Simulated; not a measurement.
How long does r²SCAN take for C3H5BeF?

C3H5BeF has 10 atoms, and is taken here as neutral and with spin multiplicity 1. A run at the r²SCAN-D4/def2-SVP level (90 basis functions) needed 1.4 s, on 2 threads of an Arm Neoverse V1. Every run below took under ten seconds.

Neighbour distances include: C–F 1.42 Å, Be–F 1.87 Å, C–C 1.32 to 1.49 Å, Be–C 1.71 to 2.14 Å. Single points, computed with an electronic-structure code. Hardware for each run: 2 threads of an Arm Neoverse V1.

Method     Basis                    Energy (hartree)  Wall time  Notes
r²SCAN-D4  def2-SVP (90 functions)  −231.56894        1.4 s      no search from other starts
HF         STO-3G (30 functions)    −227.58447        0.12 s

No ratio is drawn from the two times, since the runs differ in settings.

The r²SCAN-D4/def2-SVP run was launched with:
    dft run input.yaml --threads 2 --pin off --max-ram 4350MiB --events-out events.jsonl --progress --plain --runs-dir runs

Times are wall-clock times, each measured once on a host shared with other jobs, which makes it rough. The times of the program are those of a development build of December 2026. Unless noted, its times include a search for a lower state from other starts. The results hold for the settings shown, and need not be converged.
